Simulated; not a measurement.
Timings for C3H9ClSn: r²SCAN and PBE0

C3H9ClSn (SMILES [CH3][Sn]([CH3])([CH3])[Cl]) has 14 atoms, and is taken here as neutral and with spin multiplicity 3, which need not be its ground state. A run at the PBE0/def2-SVPD level (191 basis functions) took 3.2 min, on 2 threads of an Arm Neoverse V1.

Neighbour distances: Sn–Cl 2.40 Å, Sn–C 2.16 Å, C–H 1.11 Å. Single point, run with an electronic-structure code. Settings: def2-SVPD (191 functions); unrestricted; core potential. PBE0 took 3.2 min on 2 threads of an Arm Neoverse V1. Result: energy −793.55042 hartree.

Another geometry was used too. Neighbour distances: Sn–Cl 2.33 Å, Sn–C 2.20 Å, C–H 1.08 Å. Single point, run with an electronic-structure code. Settings: def2-SVP (131 functions); unrestricted; no search from other starts; core potential. r²SCAN-D4 took 11 s on 2 threads of an Arm Neoverse V1. Result: energy −793.80556 hartree.

The PBE0/def2-SVPD run was launched with:
    dft run input.yaml --threads 2 --pin off --max-ram 4350MiB --events-out events.jsonl --progress --plain --runs-dir runs

Each time is the wall time of a single run on a host shared with other jobs, which makes it rough. The times of the program are those of a development build of December 2026. Unless noted, its times include a search for a lower state from other starts. The results hold for the settings shown, and need not be converged.
